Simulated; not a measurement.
The cost of calculations on AsP3

AsP3 has 4 atoms, and is taken here as neutral and with spin multiplicity 3, which need not be its ground state. A run at the PBE0-D4/def2-TZVP level (159 basis functions) needed 15 s, on 4 threads of an Arm Neoverse V1. Every run below took under a minute.

Neighbour distances: As–P 2.32 Å, P–P 2.22 Å. Single points, run with an electronic-structure code. Settings: def2-TZVP (159 functions); unrestricted; no search from other starts. Each run used 4 threads of an Arm Neoverse V1.

Method     Energy (hartree)  Wall time  Notes
PBE-D4     −3259.10781       7.5 s      started from an earlier run
r²SCAN-D4  −3259.80891       19 s       started from an earlier run
PBE0-D4    −3259.24377       15 s

No ratio to PBE-D4 is drawn for r²SCAN-D4 or PBE0-D4, because of different settings or a start from an earlier run.

The PBE0-D4 run was launched with:
    dft run in.yaml --threads 4 --pin off --events-out ev --progress --plain --max-ram 3916MiB

Times are wall-clock times, each measured once on a shared host, where other jobs can slow it. The program was a development build of December 2026, and later builds may differ in speed. The results hold for the settings shown, and need not be converged.
